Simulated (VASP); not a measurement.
What LDA and r²SCAN cost for LiErS2

The system is a crystal of composition LiErS2. A run at the r²SCAN level (4 atoms, 8×8×8 k mesh) finished in 4.1 h in VASP, with 1 MPI rank on an AMD EPYC (Zen 5).

Cell: 4 atoms, space group R-3m, edges of 6.511 Å, angles of 34.5°, 19.75 Å³ per atom. Single points with forces, stress and populations, computed with VASP 6.6.1. Settings: an 8×8×8 k mesh; spin-polarised.

Method  Basis                       Gap (eV)  Pressure (GPa)  Largest force (eV/Å)  Net moment (μB)  Wall time  Hardware
LDA     PAW (Er, Li_sv, S), 750 eV  none      −3.6            0.162                 2.98             1.9 h      1 MPI rank, Intel Xeon
PBEsol  PAW (Er, Li_sv, S), 750 eV  0.09      −1.4            0.050                 2.97             71 min     1 MPI rank, Intel Xeon
r²SCAN  PAW (Er, Li_sv, S), 830 eV  1.26      0.4             0.025                 3.00             4.1 h      1 MPI rank, AMD EPYC (Zen 5)

No ratio to LDA is drawn for r²SCAN, since the runs differ in hardware and settings. The time of r²SCAN includes a first step with PBE, which took 1.9 h.

Each step of the r²SCAN run was launched with:
    mpirun -np 1 vasp_std > vasp.out

Each time is the wall time of a single run on a host shared with other jobs, which makes it rough. Gaps are read on the k mesh, which can miss the band edges. Some runs may not have reached the lowest state. Results belong to these settings; their convergence is not shown here.
